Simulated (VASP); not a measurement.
# What PBE and r²SCAN cost for Pt3PbC

The system is a crystal of composition Pt3PbC. A run at the r²SCAN level (5 atoms, 5×5×5 k mesh) finished in 72 s in VASP, with 1 MPI rank on an Intel Xeon Platinum 8259CL (Cascade Lake). Every run below took under five minutes.

Cell: 5 atoms, space group Pm-3m, edges of 4.348 Å, angles of 90°, 16.44 Å³ per atom. Single points, computed with VASP 6.6.1. Settings: no spin polarisation.
- PBE-D4 (plane waves to 600 eV with PAW (C, Pb_d, Pt); 8×8×8 mesh): 47 s with 1 MPI rank on an Intel Xeon; no gap, pressure −5.7 GPa
- r²SCAN (plane waves to 520 eV with PAW (C, Pb_d, Pt); 5×5×5 mesh): 72 s with 1 MPI rank on an Intel Xeon Platinum 8259CL (Cascade Lake); no gap, pressure −3.4 GPa

No ratio is drawn from the two times, since the runs differ in hardware and settings. The time of r²SCAN includes a first step with PBE, which took 19 s.

Each step of the r²SCAN run was launched with `mpirun -np 1 vasp_std > vasp.out`.

Each time is the wall time of a single run on a shared host, where other jobs can slow it. Results belong to these settings; their convergence is not shown here.
